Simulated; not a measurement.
# How long does CCSD(T) take for C4H12Sn?

C4H12Sn (SMILES CC(C)[CH2][SnH3]) has 17 atoms, and is taken here as neutral and with spin multiplicity 1. A run at the CCSD(T)/def2-SVP level (142 basis functions) needed 18 s, on 4 threads of an Intel Xeon Platinum 8488C (Sapphire Rapids).

Neighbour distances: Sn–C 2.15 Å, C–C 1.52 to 1.53 Å, Sn–H 1.71 Å, C–H 1.09 to 1.10 Å. Single points, run with an electronic-structure code. Settings: core potential. Hardware for each run: 4 threads of an Intel Xeon Platinum 8488C (Sapphire Rapids).

| Method | Basis | Energy (hartree) | Correlation energy (hartree) | HOMO–LUMO gap (eV) | Dipole (D) | Wall time | Notes |
| --- | --- | --- | --- | --- | --- | --- | --- |
| BLYP-D4 | def2-TZVPP (342 functions) | −373.84312 | – | 6.22 | – | 2.9 s |  |
| revPBE-D4 | def2-TZVPP (342 functions) | −374.01417 | – | 6.33 | – | 2.7 s |  |
| B97M-V | def2-TZVPP (342 functions) | −373.99674 | – | 6.71 | – | 9.5 s |  |
| r²SCAN-D4 | def2-TZVPP (342 functions) | −373.96270 | – | 6.98 | 1.10 | 5.5 s | also forces |
| BHLYP-D4 | def2-TZVPP (342 functions) | −373.82081 | – | 9.85 | – | 4.6 s |  |
| HSE06-D4 | def2-TZVPP (342 functions) | −373.78442 | – | 7.43 | – | 4.8 s |  |
| PBE0-D4 | def2-TZVPP (342 functions) | −373.79798 | – | 8.18 | – | 4.1 s |  |
| PBE-QIDH | def2-TZVPP (342 functions) | −373.57464 | – | – | – | 9.0 s | 8 frozen orbitals |
| MP2 | def2-TZVPP (342 functions) | −372.89680 | −1.05644 | – | – | 7.0 s | 8 frozen orbitals |
| RPA@PBE | def2-TZVPP (342 functions) | −373.51002 | −1.72929 | – | – | 9.0 s | 8 frozen orbitals |
| CCSD(T) | def2-SVP (142 functions) | −372.46895 | −0.80937 | – | – | 18 s | 8 frozen orbitals |

On like hardware and at like settings, PBE-QIDH/def2-TZVPP took about 3.1 times as long as BLYP-D4/def2-TZVPP, MP2/def2-TZVPP about 2.4 times and RPA@PBE/def2-TZVPP about 3.1 times. No ratio to BLYP-D4/def2-TZVPP is drawn for r²SCAN-D4/def2-TZVPP or CCSD(T)/def2-SVP, since the runs differ in settings.

The CCSD(T)/def2-SVP run was launched with `dft run in.yaml --threads 4 --pin off --events-out ev --progress --plain --max-ram 11315MiB`.

Each time is the wall time of a single run on a host shared with other jobs, which makes it rough. The program was a development build of December 2026, and later builds may differ in speed. Unless noted, its times include a search for a lower state from other starts. Results belong to these settings; their convergence is not shown here.
